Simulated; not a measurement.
# How long does r²SCAN take for Ga3Bi2Sb?

The system is a crystal of composition Ga3Bi2Sb. A run at the r²SCAN level (6 atoms, 8×8×8 k mesh) took 89 s, on 2 threads of an Arm Neoverse V2. Every run below took under five minutes.

Cell: 6 atoms, space group Imm2, edges of 7.689 Å, angles of 146.4°, 60° and 131.9°, 30.93 Å³ per atom. Single points with forces, stress and bands on a path, run with an electronic-structure code. Settings: an 8×8×8 k mesh; no spin polarisation. Each run used 2 threads of an Arm Neoverse V2.
- PBE (plane waves to 420 eV with PAW): 41 s; no gap, pressure 1.9 GPa, largest force 0.021 eV/Å
- r²SCAN (plane waves to 500 eV with PAW): 89 s; no gap, pressure 0.0 GPa, largest force 0.006 eV/Å

No cost ratio is given, since the runs differ in settings.

The r²SCAN run was launched with `dft run input.yaml --threads 2 --pin off --max-ram 3686MiB --backend cpu --events-out ev --progress --plain --runs-dir out`.

Times are wall-clock times, each measured once on a host shared with other jobs, which makes it rough. The program was a development build of December 2026, and later builds may differ in speed. Results belong to these settings; their convergence is not shown here.
